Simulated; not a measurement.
# The cost of calculations on AlAsH

AlAsH has 3 atoms, and is taken here as neutral and with spin multiplicity 4, which need not be its ground state. A run at the CCSDTQ/cc-pVDZ level (50 basis functions) finished in 44 s, on one NVIDIA H100 GPU and 2 threads of an AMD EPYC 7R13 (Zen 3). Every run below took under a minute.

Neighbour distances: Al–As 2.28 Å, As–H 1.56 Å. Single points, computed with an electronic-structure code. Settings: unrestricted.

| Method | Basis | Energy (hartree) | Correlation energy (hartree) | Wall time | Hardware | Notes |
| --- | --- | --- | --- | --- | --- | --- |
| PBE | cc-pVDZ (50 functions) | −2478.27660 | – | 4.0 s | 1 thread, AMD EPYC 7R13 (Zen 3) |  |
| r²SCAN | cc-pVDZ (50 functions) | −2478.71280 | – | 18 s | 1 thread, AMD EPYC 7R13 (Zen 3) |  |
| HF | cc-pVDZ (50 functions) | −2476.58306 | – | 2.0 s | 1 thread, AMD EPYC 7R13 (Zen 3) |  |
| B3LYP | cc-pVDZ (50 functions) | −2478.80704 | – | 8.0 s | 1 thread, AMD EPYC 7R13 (Zen 3) |  |
| PBE0 | cc-pVDZ (50 functions) | −2478.36611 | – | 8.5 s | 1 thread, AMD EPYC 7R13 (Zen 3) |  |
| ωB97M-V | cc-pVDZ (50 functions) | −2478.59853 | – | 33 s | 1 thread, AMD EPYC 7R13 (Zen 3) |  |
| B2PLYP | cc-pVDZ (50 functions) | −2478.20303 | – | 6.5 s | 1 thread, AMD EPYC 7R13 (Zen 3) | 19 frozen orbitals |
| RPA@PBE | cc-pVDZ (50 functions) | −2476.81064 | −0.25732 | 7.0 s | 1 thread, AMD EPYC 7R13 (Zen 3) | 19 frozen orbitals |
| CCSD(T) | cc-pVDZ (50 functions) | −2476.73270 | −0.14963 | 9.0 s | 1 thread, AMD EPYC 7R13 (Zen 3) | 19 frozen orbitals |
| CCSD(T) | cc-pVTZ (91 functions) | −2476.85037 | −0.18503 | 45 s | 1 thread, AMD EPYC 7R13 (Zen 3) | 19 frozen orbitals; also forces |
| CCSDT(Q) | cc-pVDZ (50 functions) | −2476.73412 | −0.15105 | 21 s | 1 thread, AMD EPYC 7R13 (Zen 3) | 19 frozen orbitals |
| CCSDTQ | cc-pVDZ (50 functions) | −2476.73414 | −0.15108 | 44 s | 1 × NVIDIA H100 + 2 threads, AMD EPYC 7R13 (Zen 3) | 19 frozen orbitals |

No ratio to PBE/cc-pVDZ is drawn for the higher levels, because of different hardware or settings or searches for a lower state. CCSDTQ/cc-pVDZ lies 1.44 millihartree below CCSD(T)/cc-pVDZ.

The CCSDTQ/cc-pVDZ run was launched with `dft run in.yaml --threads 2 --pin off --events-out ev --progress --plain --max-ram 24576MiB --backend cuda --devices 0, --max-vram 18GiB`.

Each time is the wall time of a single run on a shared host, where other jobs can slow it. Other jobs may have used the GPU too. The program was a development build of December 2026, and later builds may differ in speed. Unless noted, its times include a search for a lower state from other starts. The results hold for the settings shown, and need not be converged.
